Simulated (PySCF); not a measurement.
# C2H4OSSi: results and run times by method

C2H4OSSi (SMILES [SiH3]OC=C=S) has 9 atoms, and is taken here as neutral and with spin multiplicity 1. An NMR calculation at the PBE0/pcSseg-1 level (119 basis functions) needed 9.7 s in PySCF, on 1 thread of an AMD EPYC 9R14 (Zen 4). Every run below took under a minute.

Neighbour distances include: Si–O 1.63 Å, C–S 1.56 Å, C–O 1.35 Å, C–C 1.30 Å. NMR calculations with field gradients and a triplet excitation, run with PySCF 2.14.0 (with in-house routines). Settings: density fitting. Each run used 1 thread of an AMD EPYC 9R14 (Zen 4).
- KT2 (aug-pcSseg-1, 180 functions): 17 s; mean C shielding −49.8 ppm, mean H shielding 25.38 ppm, HOMO–LUMO gap 1.41 eV
- PBE0 (pcSseg-1, 119 functions; also fields on a grid): 9.7 s; mean C shielding −61.1 ppm, mean H shielding 25.73 ppm, HOMO–LUMO gap 3.39 eV

No ratio is drawn from the two times, since the runs differ in settings.

Each time is the wall time of a single run on a host shared with other jobs, which makes it rough. Results belong to these settings; their convergence is not shown here.
